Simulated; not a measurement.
Timings for CH3BLi2: HF and r²SCAN

CH3BLi2 has 7 atoms, and is taken here as neutral and with spin multiplicity 1. A run at the r²SCAN-D4/def2-SVP level (61 basis functions) took 1.0 s, on 2 threads of an Arm Neoverse V2. Every run below took under ten seconds.

Neighbour distances include: B–C 1.35 Å, Li–C 2.15 to 2.18 Å, Li–Li 2.30 Å, C–H 1.08 Å. Single points, computed with an electronic-structure code. Each run used 2 threads of an Arm Neoverse V2.

Method     Basis                    Energy (hartree)  Wall time  Notes
r²SCAN-D4  def2-SVP (61 functions)  −79.64485         1.0 s      no search from other starts
HF         STO-3G (23 functions)    −78.12934         0.06 s

No ratio is drawn from the two times, since the runs differ in settings.

The r²SCAN-D4/def2-SVP run was launched with:
    dft run input.yaml --threads 2 --pin off --max-ram 4350MiB --events-out events.jsonl --progress --plain --runs-dir runs

Each time is the wall time of a single run on a host shared with other jobs, which makes it rough. The times of the program are those of a development build of December 2026. Unless noted, its times include a search for a lower state from other starts. The results hold for the settings shown, and need not be converged.
